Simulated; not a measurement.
# C6H3BN2: results and run times by method

C6H3BN2 (SMILES N#CB1C=CC=C1C#N) has 12 atoms, and is taken here as neutral and with spin multiplicity 1. A run at the CCSD(T)/def2-SVP level (141 basis functions) finished in 40 s, on 2 threads of an Intel Xeon Platinum 8375C (Ice Lake).

Neighbour distances: C–N 1.16 Å, C–C 1.35 to 1.50 Å, B–C 1.53 to 1.59 Å, C–H 1.09 Å. Single points, computed with an electronic-structure code. Each run used 2 threads of an Intel Xeon Platinum 8375C (Ice Lake).
- MP2 (def2-TZVPP, 321 functions; 9 frozen orbitals): 14 s; energy −363.98374 hartree, correlation energy −1.36282 hartree
- CCSD(T) (def2-SVP, 141 functions; 9 frozen orbitals): 40 s; energy −363.43311 hartree, correlation energy −1.22116 hartree

No cost ratio is given, since the runs differ in settings.

Another geometry was used too. Neighbour distances: C–N 1.15 Å, C–C 1.34 to 1.48 Å, B–C 1.51 to 1.60 Å, C–H 1.08 Å. Single point, run with an electronic-structure code. Settings: def2-SVP (141 functions); no search from other starts. r²SCAN-D4 took 2.1 s on 2 threads of an Intel Xeon Platinum 8375C (Ice Lake). Result: energy −364.23236 hartree, HOMO–LUMO gap 1.52 eV.

The CCSD(T)/def2-SVP run was launched with `dft run input.yaml --threads 2 --pin off --max-ram 5220MiB --events-out events.jsonl --progress --plain --runs-dir runs`.

Each time is the wall time of a single run on a shared host, where other jobs can slow it. The program was a development build of December 2026, and later builds may differ in speed. Unless noted, its times include a search for a lower state from other starts. The results hold for the settings shown, and need not be converged.
